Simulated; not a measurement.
The cost of calculations on CH4AlCl

CH4AlCl has 7 atoms, and is taken here as neutral and with spin multiplicity 1. A geometry optimisation at the B3LYP/def2-SVP level (70 basis functions) finished in 19 s, on 1 thread of an Intel Xeon 6975P-C (Granite Rapids). Every run below took under a minute.

Neighbour distances: Al–Cl 2.04 Å, C–H 1.08 to 1.09 Å. No bond of normal length joins CH4 and AlCl, which come within 2.98 Å. Single points, run with an electronic-structure code. Each one ran with 2 threads of an Intel Xeon at 2.5 GHz (Skylake/Cascade Lake).

Method     Basis                    Energy (hartree)  Wall time  Notes
r²SCAN-D4  def2-SVP (70 functions)  −742.84806        2.1 s      no search from other starts
HF         STO-3G (27 functions)    −733.37819        0.46 s

No ratio is drawn from the two times, since the runs differ in settings.

Neighbour distances at the start: Al–Cl 2.18 Å, C–H 1.10 to 1.11 Å. No bond of normal length joins AlCl and CH4, which come within 2.76 Å. Geometry optimisation, run with an electronic-structure code. Settings: def2-SVP (70 functions). B3LYP took 19 s on 1 thread of an Intel Xeon 6975P-C (Granite Rapids). Result: energy −742.98283 hartree, dipole 1.43 D.

The B3LYP/def2-SVP run was launched with:
    dft run input.yaml --threads 1 --pin off --max-ram 2048MiB --backend cpu --events-out ev --progress --plain --runs-dir out

Each time is the wall time of a single run on a shared host, where other jobs can slow it. The program was a development build of December 2026, and later builds may differ in speed. Unless noted, its times include a search for a lower state from other starts. Results belong to these settings; their convergence is not shown here.
